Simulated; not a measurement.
BSiOF2: results and run times by method

BSiOF2 (SMILES [O-]B(F)[Si]F) has 5 atoms, and is taken here with a charge of −1 and with spin multiplicity 1. A run at the r²SCAN-D4/def2-SVPD level (113 basis functions) finished in 1.4 s, on 2 threads of an Arm Neoverse V2. Every run below took under ten seconds.

Neighbour distances: Si–F 1.75 Å, B–Si 1.99 Å, B–F 1.51 Å, B–O 1.26 Å. Single points, run with an electronic-structure code. Each run used 2 threads of an Arm Neoverse V2.

Method     Basis                      Energy (hartree)  Wall time  Notes
r²SCAN-D4  def2-SVPD (113 functions)  −588.93886        1.4 s      no search from other starts
HF         STO-3G (29 functions)      −579.75779        0.08 s

No cost ratio is given, since the runs differ in settings.

The r²SCAN-D4/def2-SVPD run was launched with:
    dft run input.yaml --threads 2 --pin off --max-ram 4350MiB --events-out events.jsonl --progress --plain --runs-dir runs

Times are wall-clock times, each measured once on a host shared with other jobs, which makes it rough. The program was a development build of December 2026, and later builds may differ in speed. Unless noted, its times include a search for a lower state from other starts. The results hold for the settings shown, and need not be converged.
